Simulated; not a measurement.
# How long does CCSD(T) take for CH6InSi?

CH6InSi has 9 atoms, and is taken here with a charge of −1 and with spin multiplicity 3, which need not be its ground state. A run at the CCSD(T)/def2-SVPD level (124 basis functions) finished in 1.7 min, on 2 threads of an Intel Xeon at 2.5 GHz (Skylake/Cascade Lake). Every run below took under five minutes.

Neighbour distances include: In–C 2.29 Å, Si–C 1.85 Å, In–H 1.78 Å, Si–H 1.50 to 1.53 Å. Single points, run with an electronic-structure code. Settings: unrestricted; core potential. Hardware for each run: 2 threads of an Intel Xeon at 2.5 GHz (Skylake/Cascade Lake).

| Method | Basis | Energy (hartree) | Correlation energy (hartree) | Wall time | Notes |
| --- | --- | --- | --- | --- | --- |
| MP2 | def2-TZVPPD (243 functions) | −520.09058 | −0.59536 | 28 s | 10 frozen orbitals |
| CCSD(T) | def2-SVPD (124 functions) | −519.76374 | −0.42051 | 1.7 min | 10 frozen orbitals |

No ratio is drawn from the two times, since the runs differ in settings.

Another geometry was used too. Neighbour distances include: In–C 2.37 Å, Si–C 1.84 Å, In–H 1.89 Å, Si–H 1.50 to 1.52 Å. Single point, run with an electronic-structure code. Settings: def2-TZVPD (190 functions); unrestricted; core potential. PBE0 took 22 s on 2 threads of an Intel Xeon at 2.5 GHz (Skylake/Cascade Lake). Result: energy −521.14324 hartree.

The CCSD(T)/def2-SVPD run was launched with `dft run input.yaml --threads 2 --pin off --max-ram 4350MiB --events-out events.jsonl --progress --plain --runs-dir runs`.

Each time is the wall time of a single run on a host shared with other jobs, which makes it rough. The program was a development build of December 2026, and later builds may differ in speed. Unless noted, its times include a search for a lower state from other starts. The results hold for the settings shown, and need not be converged.
